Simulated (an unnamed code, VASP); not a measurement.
# What PBE and HSE06 cost for InAl3As4

The system is a crystal of composition InAl3As4. A run at the HSE06 level (8 atoms, 4×2×4 k mesh) needed 2.9 min in the unnamed code, on 4 threads of an Arm Neoverse V1.

Cell: 8 atoms, space group Pmm2, edges of 4.085, 8.177 and 5.779 Å, angles of 90°, 24.13 Å³ per atom. Single points with forces, stress and bands on a path, run with the unnamed code. Settings: no spin polarisation. Each one ran with 4 threads of an Arm Neoverse V1.
- PBE (plane waves to 420 eV with PAW; 6×4×4 mesh): 25 s; gap 1.23 eV, pressure 1.9 GPa, largest force 0.061 eV/Å
- r²SCAN (plane waves to 500 eV with PAW; 6×4×4 mesh; also fields on a grid): 22 s; gap 1.71 eV, pressure 0.0 GPa, largest force 0.002 eV/Å
- HSE06 (plane waves to 420 eV with PAW; 4×2×4 mesh): 2.9 min; gap 2.00 eV, pressure 0.2 GPa, largest force 0.045 eV/Å
- PBE0 (plane waves to 420 eV with PAW; 4×2×4 mesh): 3.1 min; gap 2.66 eV, pressure 0.0 GPa, largest force 0.052 eV/Å

No ratio to PBE is drawn for r²SCAN, HSE06 or PBE0, since the runs differ in settings.

Starting cell: 8 atoms, space group Pmm2, edges of 4.126, 8.255 and 5.835 Å, angles of 90°, 24.84 Å³ per atom. Relaxation of cell and atoms, computed with VASP 6.6.1. Settings: plane waves to 550 eV with PAW (Al, As, In_d); a 6×4×4 k mesh; no spin polarisation; r²SCAN. Result: relaxed volume 24.12 Å³/atom, gap 1.70 eV.

r²SCAN includes a first relaxation with PBE.

The HSE06 run was launched with `dft run input.yaml --threads 4 --pin off --max-ram 6451MiB --backend cpu --events-out ev --progress --plain --runs-dir out`.

Times are wall-clock times, each measured once on a shared host, where other jobs can slow it. The unnamed code was a development build of December 2026, and later builds may differ in speed. Gaps are read on the k mesh, which can miss the band edges. Results belong to these settings; their convergence is not shown here.
